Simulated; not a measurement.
# In3Se3Cl3: results and run times by method

In3Se3Cl3 has 9 atoms, and is taken here as neutral and with spin multiplicity 1. A run at the CCSD(T)/def2-SVP level (228 basis functions) needed 6.5 s, on one NVIDIA H100 GPU and 2 threads of an AMD EPYC 7R13 (Zen 3), building on an earlier run.

Neighbour distances: In–Se 2.53 Å, In–Cl 2.37 Å. Single points, computed with an electronic-structure code.

| Method | Basis | Energy (hartree) | Correlation energy (hartree) | HOMO–LUMO gap (eV) | Dipole (D) | Wall time | Hardware | Notes |
| --- | --- | --- | --- | --- | --- | --- | --- | --- |
| PBE-D4 | def2-TZVP (405 functions) | −9154.52728 | – | 2.93 | 0.03 | 2.1 s | 1 × NVIDIA H100 + 2 threads, AMD EPYC 7R13 (Zen 3) | no search from other starts; density fitting; core potential; started from an earlier run; also forces |
| r²SCAN-D4 | def2-TZVP (405 functions) | −9156.24452 | – | 3.37 | 0.04 | 2.6 s | 1 × NVIDIA H100 + 2 threads, AMD EPYC 7R13 (Zen 3) | no search from other starts; density fitting; core potential; started from an earlier run; also forces |
| HF | STO-3G (162 functions) | −25533.73607 | – | 11.89 | – | 9.5 s | 2 threads, AMD EPYC 7R13 (Zen 3) | no search from other starts |
| B3LYP-D4 | def2-TZVP (405 functions) | −9156.50666 | – | 4.27 | – | 1.9 s | 1 × NVIDIA H100 + 2 threads, AMD EPYC 7R13 (Zen 3) | no search from other starts; density fitting; core potential; started from an earlier run |
| PBE0-D4 | def2-TZVP (405 functions) | −9154.85931 | – | 4.79 | – | 1.9 s | 1 × NVIDIA H100 + 2 threads, AMD EPYC 7R13 (Zen 3) | no search from other starts; density fitting; core potential; started from an earlier run |
| B2PLYP | def2-SVP (228 functions) | −9221.87886 | – | – | – | 66 s | 2 threads, AMD EPYC 7R13 (Zen 3) | 54 frozen orbitals; scalar-relativistic; core potential; also forces |
| MP2 | def2-TZVP (405 functions) | −9148.31162 | −2.16062 | – | – | 3.2 s | 1 × NVIDIA H100 + 2 threads, AMD EPYC 7R13 (Zen 3) | 54 frozen orbitals; no search from other starts; core potential; started from an earlier run |
| RPA@PBE | def2-TZVP (405 functions) | −9149.16896 | −3.18431 | – | – | 4.7 s | 1 × NVIDIA H100 + 2 threads, AMD EPYC 7R13 (Zen 3) | 54 frozen orbitals; no search from other starts; core potential; started from an earlier run |
| CCSD(T) | def2-SVP (228 functions) | −9146.16304 | −1.39775 | – | – | 6.5 s | 1 × NVIDIA H100 + 2 threads, AMD EPYC 7R13 (Zen 3) | 54 frozen orbitals; no search from other starts; core potential; started from an earlier run |

No ratio to PBE-D4/def2-TZVP is drawn for the higher levels, because of different hardware or settings or a start from an earlier run.

The CCSD(T)/def2-SVP run was launched with `dft run in.yaml --threads 2 --pin off --events-out ev --progress --plain --max-ram 31744MiB --backend cuda --devices 0, --max-vram 18GiB`.

Each time is the wall time of a single run on a host shared with other jobs, which makes it rough. Other jobs may have used the GPU too. The program was a development build of December 2026, and later builds may differ in speed. Unless noted, its times include a search for a lower state from other starts. Results belong to these settings; their convergence is not shown here.
